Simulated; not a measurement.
# LiBH2Te: results and run times by method

LiBH2Te has 5 atoms, and is taken here as neutral and with spin multiplicity 1. A run at the CCSD(T)/def2-TZVPP level (128 basis functions) finished in 15 s, on 2 threads of an Arm Neoverse V1. Every run below took under a minute.

Neighbour distances: B–Te 2.12 Å, Li–B 2.15 Å, Te–H 1.68 Å, B–H 1.20 Å. Single points, run with an electronic-structure code. Settings: def2-TZVPP (128 functions); core potential. Each one ran with 2 threads of an Arm Neoverse V1.

| Method | Energy (hartree) | Correlation energy (hartree) | HOMO–LUMO gap (eV) | Wall time | Notes |
| --- | --- | --- | --- | --- | --- |
| PBE-D4 | −301.48941 | – | – | 1.2 s |  |
| r²SCAN-D4 | −301.64275 | – | – | 2.7 s |  |
| B3LYP-D4 | −301.67161 | – | – | 1.6 s |  |
| PBE0-D4 | −301.51752 | – | 4.06 | 1.5 s |  |
| ωB97M-V | −301.50500 | – | – | 6.0 s |  |
| CCSD(T) | −300.89550 | −0.63100 | – | 15 s | 5 frozen orbitals |

On like hardware and at like settings, r²SCAN-D4 took about 2.2 times as long as PBE-D4, ωB97M-V about 5.0 times and CCSD(T) about 13 times.

The CCSD(T) run was launched with `dft run in.yaml --threads 2 --pin off --events-out ev --progress --plain --max-ram 4352MiB`.

Each time is the wall time of a single run on a host shared with other jobs, which makes it rough. The program was a development build of December 2026, and later builds may differ in speed. Unless noted, its times include a search for a lower state from other starts. The results hold for the settings shown, and need not be converged.
